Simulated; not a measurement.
# What HF and r²SCAN cost for Al2H6O2

Al2H6O2 has 10 atoms, and is taken here as neutral and with spin multiplicity 1. A run at the r²SCAN-D4/def2-SVP level (94 basis functions) needed 1.8 s, on 2 threads of an Arm Neoverse V1. Every run below took under ten seconds.

Neighbour distances: Al–Al 2.53 Å, Al–O 1.65 Å, Al–H 1.58 Å, O–H 0.95 Å. No bond of normal length joins Al2H4O2, H and H, which come within 0.91 Å. Single points, run with an electronic-structure code. Each one ran with 2 threads of an Arm Neoverse V1.

| Method | Basis | Energy (hartree) | HOMO–LUMO gap (eV) | Wall time | Notes |
| --- | --- | --- | --- | --- | --- |
| r²SCAN-D4 | def2-SVP (94 functions) | −638.51186 | 3.50 | 1.8 s | no search from other starts |
| HF | STO-3G (34 functions) | −629.05188 | – | 0.12 s |  |

No cost ratio is given, since the runs differ in settings.

The r²SCAN-D4/def2-SVP run was launched with `dft run input.yaml --threads 2 --pin off --max-ram 5220MiB --events-out events.jsonl --progress --plain --runs-dir runs`.

Each time is the wall time of a single run on a shared host, where other jobs can slow it. The times of the program are those of a development build of December 2026. Unless noted, its times include a search for a lower state from other starts. Results belong to these settings; their convergence is not shown here.
